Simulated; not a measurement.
# How long does CCSD(T) take for CH2MgOSi?

CH2MgOSi (SMILES C=[Si]1[O][Mg]1) has 6 atoms, and is taken here as neutral and with spin multiplicity 1. A run at the CCSD(T)/def2-TZVPP level (164 basis functions) finished in 42 s, on 2 threads of an Arm Neoverse V1. Every run below took under a minute.

Neighbour distances include: Mg–Si 2.48 Å, Si–O 1.56 Å, Si–C 1.80 Å, Mg–O 1.93 Å. Single points, computed with an electronic-structure code. Each run used 2 threads of an Arm Neoverse V1.
- r²SCAN-D4 (def2-SVP, 74 functions; no search from other starts): 1.5 s; energy −603.68872 hartree
- HF (STO-3G, 30 functions): 0.14 s; energy −594.86742 hartree

No ratio is drawn from the two times, since the runs differ in settings.

Another geometry was used too. Neighbour distances include: Mg–Si 2.53 Å, Si–O 1.63 Å, Si–C 1.71 Å, Mg–O 1.91 Å. Single point, computed with an electronic-structure code. Settings: def2-TZVPP (164 functions). CCSD(T) (8 frozen orbitals) took 42 s on 2 threads of an Arm Neoverse V1. Result: energy −603.21033 hartree, correlation energy −0.77349 hartree.

The CCSD(T)/def2-TZVPP run was launched with `dft run input.yaml --threads 2 --pin off --max-ram 4350MiB --events-out events.jsonl --progress --plain --runs-dir runs`.

Times are wall-clock times, each measured once on a host shared with other jobs, which makes it rough. The times of the program are those of a development build of December 2026. Unless noted, its times include a search for a lower state from other starts. Results belong to these settings; their convergence is not shown here.
